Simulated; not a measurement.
# How long does CCSD(T) take for C3H7AlOSi?

C3H7AlOSi (SMILES C#C[CH2][AlH][O][SiH3]) has 13 atoms, and is taken here as neutral and with spin multiplicity 1. A run at the CCSD(T)/def2-SVP level (127 basis functions) took 27 s, on 2 threads of an Intel Xeon at 2.7 GHz. Every run below took under a minute.

Neighbour distances include: Si–O 1.66 Å, Al–O 1.70 Å, Al–C 1.98 Å, C–C 1.22 to 1.45 Å. Single points, run with an electronic-structure code. Hardware for each run: 2 threads of an Intel Xeon at 2.7 GHz.
- MP2 (def2-TZVPP, 306 functions; 14 frozen orbitals): 16 s; energy −724.44056 hartree, correlation energy −0.91104 hartree
- CCSD(T) (def2-SVP, 127 functions; 14 frozen orbitals): 27 s; energy −723.92857 hartree, correlation energy −0.81556 hartree

No cost ratio is given, since the runs differ in settings.

Another geometry was used too. Neighbour distances include: Si–O 1.64 Å, Al–O 1.67 Å, Al–C 2.01 Å, C–C 1.20 to 1.45 Å. Single point, computed with an electronic-structure code. Settings: def2-SVP (127 functions); no search from other starts. r²SCAN-D4 took 3.6 s on 2 threads of an Intel Xeon at 2.7 GHz. Result: energy −725.20759 hartree.

The CCSD(T)/def2-SVP run was launched with `dft run input.yaml --threads 2 --pin off --max-ram 4350MiB --events-out events.jsonl --progress --plain --runs-dir runs`.

Each time is the wall time of a single run on a shared host, where other jobs can slow it. The times of the program are those of a development build of December 2026. Unless noted, its times include a search for a lower state from other starts. Results belong to these settings; their convergence is not shown here.
